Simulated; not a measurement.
# CH2Cl2FSi at 2 levels of theory: results, times and hardware

CH2Cl2FSi (SMILES F[SiH2][C](Cl)Cl) has 7 atoms, and is taken here as neutral and with spin multiplicity 2. A run at the r²SCAN-D4/def2-SVP level (92 basis functions) needed 1.6 s, on 2 threads of an Intel Xeon 6975P-C (Granite Rapids). Every run below took under ten seconds.

Neighbour distances: C–Cl 1.70 Å, Si–F 1.61 Å, Si–C 1.87 Å, Si–H 1.45 Å. Single points, run with an electronic-structure code. Settings: unrestricted. Each run used 2 threads of an Intel Xeon 6975P-C (Granite Rapids).

| Method | Basis | Energy (hartree) | Wall time | Notes |
| --- | --- | --- | --- | --- |
| r²SCAN-D4 | def2-SVP (92 functions) | −1348.41015 | 1.6 s | no search from other starts |
| HF | STO-3G (39 functions) | −1331.34274 | 0.18 s |  |

No cost ratio is given, since the runs differ in settings.

The r²SCAN-D4/def2-SVP run was launched with `dft run input.yaml --threads 2 --pin off --max-ram 4350MiB --events-out events.jsonl --progress --plain --runs-dir runs`.

Times are wall-clock times, each measured once on a host shared with other jobs, which makes it rough. The program was a development build of December 2026, and later builds may differ in speed. Unless noted, its times include a search for a lower state from other starts. Results belong to these settings; their convergence is not shown here.
